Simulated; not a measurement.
# How long does HSE06 take for BaMgS2?

The system is a crystal of composition BaMgS2. A run at the HSE06 level (4 atoms, 4×4×4 k mesh) took 58 s, on 2 threads of an Arm Neoverse V2.

Cell: 4 atoms, space group P4/mmm, edges of 4.243, 4.243 and 5.971 Å, angles of 90°, 26.88 Å³ per atom. Single points with forces and stress, computed with an electronic-structure code. Settings: no spin polarisation.

| Method | Basis | k mesh | Gap (eV) | Pressure (GPa) | Wall time | Hardware | Notes |
| --- | --- | --- | --- | --- | --- | --- | --- |
| PBE | PAW, 420 eV | 6×6×4 | 0.82 | 0.3 | 3.7 s | 2 threads, Arm Neoverse V2 | also bands on a path and fields on a grid |
| r²SCAN | PAW, 500 eV | 4×4×4 | 1.44 | 0.0 | 1.4 s | 4 threads, Intel Xeon 6975P-C (Granite Rapids) |  |
| HSE06 | PAW, 420 eV | 4×4×4 | 1.75 | −0.5 | 58 s | 2 threads, Arm Neoverse V2 | also bands on a path and fields on a grid |
| PBE0 | PAW, 420 eV | 4×4×4 | 2.41 | −0.5 | 58 s | 2 threads, Arm Neoverse V2 | also bands on a path |

No ratio to PBE is drawn for r²SCAN, HSE06 or PBE0, since the runs differ in hardware or settings.

Starting cell: 4 atoms, space group P4/mmm, edges of 4.252, 4.252 and 5.982 Å, angles of 90°, 27.04 Å³ per atom. Relaxation of cell and atoms, computed with an electronic-structure code. Settings: plane waves to 500 eV with PAW; a 6×6×4 k mesh; no spin polarisation. r²SCAN took 14 s on 2 threads of an Arm Neoverse V2. Result: relaxed volume 26.88 Å³/atom, gap 1.45 eV.

The HSE06 run was launched with `dft run input.yaml --threads 2 --pin off --max-ram 2211MiB --backend cpu --events-out ev --progress --plain --runs-dir out`.

Each time is the wall time of a single run on a host shared with other jobs, which makes it rough. The times of the program are those of a development build of December 2026. Gaps are read on the k mesh, which can miss the band edges. Results belong to these settings; their convergence is not shown here.
